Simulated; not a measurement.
# MgF: results and run times by method

MgF has 2 atoms, and is taken here with a charge of +1 and with spin multiplicity 1. A run at the CCSD(T)/def2-QZVPP level (120 basis functions) took 2.9 s, on 1 thread of an Arm Neoverse V2. Every run below took under ten seconds.

Neighbour distances: Mg–F 1.70 Å. The geometry need not be a minimum. Single points, computed with an electronic-structure code.

| Method | Basis | Energy (hartree) | Correlation energy (hartree) | HOMO–LUMO gap (eV) | Wall time | Hardware | Notes |
| --- | --- | --- | --- | --- | --- | --- | --- |
| PBE | 6-31G (22 functions) | −299.39831 | – | 2.70 | 0.30 s | 1 thread, AMD EPYC 7B13 (Zen 3) |  |
| revPBE | 6-31G (22 functions) | −299.54140 | – | – | 0.30 s | 1 thread, AMD EPYC 7B13 (Zen 3) |  |
| r²SCAN | 6-31G (22 functions) | −299.55246 | – | – | 0.67 s | 1 thread, AMD EPYC 7B13 (Zen 3) |  |
| HF | STO-3G (14 functions) | −295.00915 | – | 13.57 | 0.15 s | 1 thread, AMD EPYC 7B13 (Zen 3) | also forces |
| HSE06 | 6-31G (22 functions) | −299.40656 | – | – | 0.39 s | 1 thread, AMD EPYC 7B13 (Zen 3) |  |
| PBE0 | 6-31G (22 functions) | −299.41580 | – | 5.17 | 0.30 s | 1 thread, AMD EPYC 7B13 (Zen 3) |  |
| ωB97M-V | 6-31G (22 functions) | −299.58529 | – | 9.21 | 1.2 s | 1 thread, AMD EPYC 7B13 (Zen 3) |  |
| B2PLYP | 6-31G (22 functions) | −299.41746 | – | – | 0.48 s | 1 thread, AMD EPYC 7B13 (Zen 3) | 6 frozen orbitals |
| MP2 | 6-31G (22 functions) | −298.91395 | −0.14111 | – | 0.18 s | 1 thread, AMD EPYC 7B13 (Zen 3) | 2 frozen orbitals; also forces |
| RPA@PBE | 6-31G (22 functions) | −298.95542 | −0.20653 | – | 0.51 s | 1 thread, AMD EPYC 7B13 (Zen 3) | 6 frozen orbitals |
| MRCISD+Q(2,2) | 6-31G (22 functions) | −298.91056 | – | – | 0.39 s | 1 thread, AMD EPYC 7B13 (Zen 3) | frozen core |
| SC-NEVPT2(2,2) | 6-31G (22 functions) | −298.91567 | – | – | 0.27 s | 1 thread, AMD EPYC 7B13 (Zen 3) | frozen core |
| CCSD(T) | 6-31G (22 functions) | −298.91178 | −0.13894 | – | 0.24 s | 1 thread, AMD EPYC 7B13 (Zen 3) | 6 frozen orbitals |
| CCSD(T) | def2-QZVPP (120 functions) | −299.18601 | −0.30807 | – | 2.9 s | 1 thread, Arm Neoverse V2 | 6 frozen orbitals |
| BCCD(T) | 6-31G (22 functions) | −298.91204 | −0.13920 | – | 0.27 s | 1 thread, AMD EPYC 7B13 (Zen 3) | 6 frozen orbitals |
| CCSDT | STO-3G (14 functions) | −295.05735 | −0.04820 | – | 0.39 s | 1 thread, AMD EPYC 7B13 (Zen 3) | 6 frozen orbitals; also forces |
| CCSDT(Q) | 6-31G (22 functions) | −298.91247 | −0.13963 | – | 0.64 s | 1 thread, AMD EPYC 7B13 (Zen 3) | 6 frozen orbitals |
| CCSDTQ | 6-31G (22 functions) | −298.91233 | −0.13948 | – | 3.6 s | 1 thread, AMD EPYC 7B13 (Zen 3) | 6 frozen orbitals |
| full CI | 6-31G (22 functions) | −298.91231 | – | – | 3.0 s | 1 thread, AMD EPYC 7B13 (Zen 3) | 6 frozen orbitals |

With matching settings and hardware, CCSDTQ/6-31G took about 2.9 times as long as ωB97M-V/6-31G, and full CI/6-31G about 2.4 times. No ratio to ωB97M-V/6-31G is drawn for the other higher levels, because of different hardware or settings or a very short run. CCSDTQ/6-31G lies 0.55 millihartree below CCSD(T)/6-31G.

The CCSD(T)/def2-QZVPP run was launched with `dft run in.yaml --threads 1 --pin off --events-out ev --progress --plain --max-ram 2393MiB`.

Each time is the wall time of a single run on a shared host, where other jobs can slow it. The program was a development build of December 2026, and later builds may differ in speed. Unless noted, its times include a search for a lower state from other starts. The results hold for the settings shown, and need not be converged.
